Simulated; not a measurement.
The cost of calculations on Al2B4

Al2B4 has 6 atoms, and is taken here with a charge of +1 and with spin multiplicity 4, which need not be its ground state. A run at the MP2/def2-TZVP level (198 basis functions) needed 3.1 s, on 4 threads of an Arm Neoverse V2, building on an earlier run. Every run below took under ten seconds.

Neighbour distances: Al–B 2.03 to 2.38 Å, B–B 1.57 to 1.71 Å. Single points, computed with an electronic-structure code. Settings: unrestricted; no search from other starts. Each run used 4 threads of an Arm Neoverse V2.

Method     Basis                      Energy (hartree)  Correlation energy (hartree)  Wall time  Notes
LDA        def2-TZVP (198 functions)  −580.62807        –                             1.8 s      started from an earlier run
PBE-D4     def2-TZVP (198 functions)  −583.41217        –                             3.0 s      started from an earlier run
r²SCAN-D4  def2-TZVP (198 functions)  −583.71064        –                             8.0 s      started from an earlier run
HF         STO-3G (38 functions)      −575.10352        –                             0.15 s
PBE0-D4    def2-TZVP (198 functions)  −583.46310        –                             4.5 s      started from an earlier run
MP2        def2-TZVP (198 functions)  −582.59018        −0.42882                      3.1 s      14 frozen orbitals; started from an earlier run

No ratio to PBE-D4/def2-TZVP is drawn for r²SCAN-D4/def2-TZVP, PBE0-D4/def2-TZVP or MP2/def2-TZVP, because of a start from an earlier run.

The MP2/def2-TZVP run was launched with:
    dft run in.yaml --threads 4 --pin off --events-out ev --progress --plain --max-ram 4787MiB

Each time is the wall time of a single run on a host shared with other jobs, which makes it rough. The times of the program are those of a development build of December 2026. The results hold for the settings shown, and need not be converged.
